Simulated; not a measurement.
# What PBE and CCSDT(Q) cost for AlSiH4

AlSiH4 has 6 atoms, and is taken here with a charge of +1 and with spin multiplicity 3, which need not be its ground state. A run at the CCSDT(Q)/cc-pVDZ level (56 basis functions) needed 26 s, on 1 thread of an Intel Xeon Platinum 8581C (Emerald Rapids). Every run below took under a minute.

Neighbour distances: Al–Si 2.48 Å, Si–H 1.49 Å, Al–H 1.60 Å. Single points, run with an electronic-structure code. Each one ran with 1 thread of an Intel Xeon Platinum 8581C (Emerald Rapids).

| Method | Basis | Energy (hartree) | Correlation energy (hartree) | Wall time | Notes |
| --- | --- | --- | --- | --- | --- |
| PBE | cc-pVDZ (56 functions) | −533.60502 | – | 3.9 s | unrestricted |
| r²SCAN | cc-pVDZ (56 functions) | −533.84278 | – | 3.2 s | unrestricted; also forces |
| HF | cc-pVDZ (56 functions) | −532.79690 | – | 0.48 s | unrestricted |
| B3LYP | cc-pVDZ (56 functions) | −533.94427 | – | 1.4 s | unrestricted |
| r²SCAN0 | cc-pVDZ (56 functions) | −533.83495 | – | 2.5 s | unrestricted |
| r²SCANh | cc-pVDZ (56 functions) | −533.83945 | – | 2.3 s | unrestricted |
| B2PLYP | cc-pVDZ (56 functions) | −533.64331 | – | 1.4 s | 10 frozen orbitals; unrestricted |
| MP2 | cc-pVDZ (56 functions) | −532.92834 | −0.13143 | 0.96 s | 10 frozen orbitals; unrestricted; also forces |
| RPA@PBE | cc-pVDZ (56 functions) | −533.09519 | −0.32434 | 5.0 s | 10 frozen orbitals; unrestricted |
| SC-NEVPT2(10,10) | cc-pVDZ (56 functions) | −532.93495 | – | 18 s | frozen core; restricted open-shell |
| CCSD(T) | cc-pVDZ (56 functions) | −532.97439 | −0.17749 | 5.5 s | 10 frozen orbitals; unrestricted; also forces |
| CCSDT | 6-31G* (46 functions) | −532.90886 | −0.14905 | 6.0 s | 10 frozen orbitals; restricted open-shell |
| CCSDT(Q) | cc-pVDZ (56 functions) | −532.97584 | −0.17894 | 26 s | 10 frozen orbitals; unrestricted |

No ratio to PBE/cc-pVDZ is drawn for the higher levels, because of different settings or searches for a lower state. CCSDT(Q)/cc-pVDZ lies 1.45 millihartree below CCSD(T)/cc-pVDZ. The T1 diagnostic reaches 0.047, so coupled cluster is less dependable here than usual.

The CCSDT(Q)/cc-pVDZ run was launched with `dft run in.yaml --threads 1 --pin off --events-out ev --progress --plain --max-ram 2393MiB`.

Each time is the wall time of a single run on a host shared with other jobs, which makes it rough. The program was a development build of December 2026, and later builds may differ in speed. Unless noted, its times include a search for a lower state from other starts. The results hold for the settings shown, and need not be converged.
